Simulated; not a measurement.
# How long does CCSD(T) take for GaSiNH5F3?

GaSiNH5F3 has 11 atoms, and is taken here as neutral and with spin multiplicity 1. A run at the CCSD(T)/def2-SVP level (131 basis functions) needed 70 s, on 2 threads of an Arm Neoverse N1. Every run below took under five minutes.

Neighbour distances include: Ga–F 1.76 to 1.86 Å, Ga–N 2.02 Å, Si–F 1.65 to 2.09 Å, Si–N 1.85 Å. Single points, computed with an electronic-structure code. Each run used 2 threads of an Arm Neoverse N1.

| Method | Basis | Energy (hartree) | Correlation energy (hartree) | Wall time | Notes |
| --- | --- | --- | --- | --- | --- |
| MP2 | def2-TZVPP (284 functions) | −2569.58203 | −1.33646 | 18 s | 18 frozen orbitals |
| CCSD(T) | def2-SVP (131 functions) | −2568.54117 | −1.10045 | 70 s | 18 frozen orbitals |

No cost ratio is given, since the runs differ in settings.

The CCSD(T)/def2-SVP run was launched with `dft run input.yaml --threads 2 --pin off --max-ram 6090MiB --events-out events.jsonl --progress --plain --runs-dir runs`.

Each time is the wall time of a single run on a shared host, where other jobs can slow it. The times of the program are those of a development build of December 2026. Unless noted, its times include a search for a lower state from other starts. Results belong to these settings; their convergence is not shown here.
